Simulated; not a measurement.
# Timings for Be6Se6: PBE, RPA@PBE and more

Be6Se6 has 12 atoms, and is taken here as neutral and with spin multiplicity 1. A run at the RPA@PBE/def2-SVP level (246 basis functions) finished in 9.5 s, on 4 threads of an AMD EPYC 9R45 (Zen 5), building on an earlier run. Every run below took under a minute.

Neighbour distances: Be–Se 2.17 to 2.20 Å. Single points, run with an electronic-structure code. Settings: no search from other starts. Each one ran with 4 threads of an AMD EPYC 9R45 (Zen 5).

| Method | Basis | Energy (hartree) | Correlation energy (hartree) | HOMO–LUMO gap (eV) | Wall time | Notes |
| --- | --- | --- | --- | --- | --- | --- |
| PBE-D4 | def2-SVP (246 functions) | −14494.29154 | – | 2.60 | 3.9 s | started from an earlier run |
| r²SCAN-D4 | def2-TZVP (402 functions) | −14498.36359 | – | 3.17 | 13 s | started from an earlier run |
| HF | 6-31G (216 functions) | −14485.31045 | – | 9.48 | 4.5 s |  |
| B3LYP-D4 | 6-31G (216 functions) | −14496.51128 | – | 4.10 | 6.0 s |  |
| PBE0-D4 | def2-SVP (246 functions) | −14494.79356 | – | 4.29 | 7.5 s | started from an earlier run |
| MP2 | def2-SVP (246 functions) | −14487.22539 | −1.59633 | – | 8.5 s | 54 frozen orbitals; started from an earlier run |
| RPA@PBE | def2-SVP (246 functions) | −14487.79569 | −2.27231 | – | 9.5 s | 54 frozen orbitals; started from an earlier run |

At the same numerical settings on the same kind of machine, B3LYP-D4/6-31G took about 1.3 times as long as HF/6-31G. No ratio to HF/6-31G is drawn for PBE0-D4/def2-SVP, MP2/def2-SVP or RPA@PBE/def2-SVP, since the runs differ in settings.

The RPA@PBE/def2-SVP run was launched with `dft run in.yaml --threads 4 --pin off --events-out ev --progress --plain --max-ram 6963MiB`.

Each time is the wall time of a single run on a shared host, where other jobs can slow it. The times of the program are those of a development build of December 2026. The results hold for the settings shown, and need not be converged.
